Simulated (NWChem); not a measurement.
# AlH2SOF at 3 levels of theory: results, times and hardware

AlH2SOF (SMILES [OH][Al]([F])[SH]) has 6 atoms, and is taken here as neutral and with spin multiplicity 1. A run at the CAM-B3LYP-D3(BJ)/6-31+G* level (84 basis functions) finished in 32 s in NWChem, on 1 thread of an AMD EPYC 9R14 (Zen 4). Every run below took under a minute.

Neighbour distances include: Al–S 2.17 Å, Al–F 1.64 Å, Al–O 1.68 Å, S–H 1.34 Å. Single points, run with NWChem 7.3.0.

| Method | Basis | Energy (hartree) | Dipole (D) | Wall time | Hardware |
| --- | --- | --- | --- | --- | --- |
| BLYP-D3(BJ) | def2-SVP (74 functions) | −816.70594 | 1.56 | 7.2 s | 1 thread, Intel Xeon 6975P-C (Granite Rapids) |
| HF | 6-31+G* (84 functions) | −815.06616 | 1.60 | 30 s | 1 thread, Intel Xeon Platinum 8488C (Sapphire Rapids) |
| CAM-B3LYP-D3(BJ) | 6-31+G* (84 functions) | −817.00520 | – | 32 s | 1 thread, AMD EPYC 9R14 (Zen 4) |

No ratio to BLYP-D3(BJ)/def2-SVP is drawn for CAM-B3LYP-D3(BJ)/6-31+G*, since the runs differ in hardware and settings. A busy host probably lengthened the run of HF/6-31+G*.

The CAM-B3LYP-D3(BJ)/6-31+G* run was launched with `nwchem calc.nw > calc.out`.

Each time is the wall time of a single run on a host shared with other jobs, which makes it rough. Results belong to these settings; their convergence is not shown here.
